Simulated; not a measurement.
# What PBE and PBE0 cost for Ga4S6

Ga4S6 has 10 atoms, and is taken here with a charge of −1 and with spin multiplicity 2. A run at the PBE0-D4/def2-SVP level (236 basis functions) finished in 37 s, on 4 threads of an Intel Xeon Platinum 8375C (Ice Lake), building on an earlier run.

Neighbour distances: Ga–Ga 3.03 Å, Ga–S 2.26 Å. Single points, computed with an electronic-structure code. Settings: unrestricted; no search from other starts. Each one ran with 4 threads of an Intel Xeon Platinum 8375C (Ice Lake).

| Method | Basis | Energy (hartree) | Wall time | Notes |
| --- | --- | --- | --- | --- |
| PBE-D4 | def2-SVP (236 functions) | −10085.23583 | 10 s | started from an earlier run |
| r²SCAN-D4 | def2-SVP (236 functions) | −10087.22833 | 31 s | started from an earlier run; also forces |
| HF | 6-31G (186 functions) | −10077.09609 | 13 s |  |
| B3LYP-D4 | 6-31G (186 functions) | −10087.82902 | 16 s |  |
| PBE0-D4 | def2-SVP (236 functions) | −10085.58475 | 37 s | started from an earlier run |

With matching settings and hardware, B3LYP-D4/6-31G took about 1.2 times as long as HF/6-31G. No ratio to HF/6-31G is drawn for PBE0-D4/def2-SVP, since the runs differ in settings.

The PBE0-D4/def2-SVP run was launched with `dft run in.yaml --threads 4 --pin off --events-out ev --progress --plain --max-ram 6963MiB`.

Times are wall-clock times, each measured once on a host shared with other jobs, which makes it rough. The program was a development build of December 2026, and later builds may differ in speed. The results hold for the settings shown, and need not be converged.
